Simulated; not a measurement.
# HfSi6: results and run times by method

HfSi6 has 7 atoms, and is taken here with a charge of +1 and with spin multiplicity 2. A run at the CCSD(T)/def2-SVP level (140 basis functions) took 73 s, on 4 threads of an Arm Neoverse V2, building on an earlier run. Every run below took under five minutes.

Neighbour distances: Hf–Si 2.51 to 2.83 Å, Si–Si 2.33 to 2.61 Å. Single points, run with an electronic-structure code. Settings: unrestricted; no search from other starts; core potential; started from an earlier run. Each one ran with 4 threads of an Arm Neoverse V2.

| Method | Basis | Energy (hartree) | Correlation energy (hartree) | Wall time | Notes |
| --- | --- | --- | --- | --- | --- |
| BLYP-D4 | def2-TZVP (262 functions) | −1784.72668 | – | 13 s |  |
| PBE-D4 | def2-TZVP (262 functions) | −1783.91839 | – | 16 s | also forces |
| B97M-V | def2-TZVP (262 functions) | −1784.30777 | – | 48 s |  |
| r²SCAN-D4 | def2-TZVP (262 functions) | −1784.59570 | – | 77 s |  |
| PBE0-D4 | def2-TZVP (262 functions) | −1784.00815 | – | 39 s |  |
| B2PLYP | def2-TZVP (262 functions) | −1783.87541 | – | 42 s | 30 frozen orbitals |
| MP2 | def2-TZVP (262 functions) | −1781.69921 | −0.97681 | 24 s | 30 frozen orbitals |
| CCSD(T) | def2-SVP (140 functions) | −1780.95330 | −0.85206 | 73 s | 30 frozen orbitals |

No ratio to PBE-D4/def2-TZVP is drawn for the higher levels, since the runs differ in settings. The T1 diagnostic reaches 0.048, so coupled cluster is less dependable here than usual.

The CCSD(T)/def2-SVP run was launched with `dft run in.yaml --threads 4 --pin off --events-out ev --progress --plain --max-ram 4787MiB`.

Each time is the wall time of a single run on a shared host, where other jobs can slow it. The times of the program are those of a development build of December 2026. The results hold for the settings shown, and need not be converged.
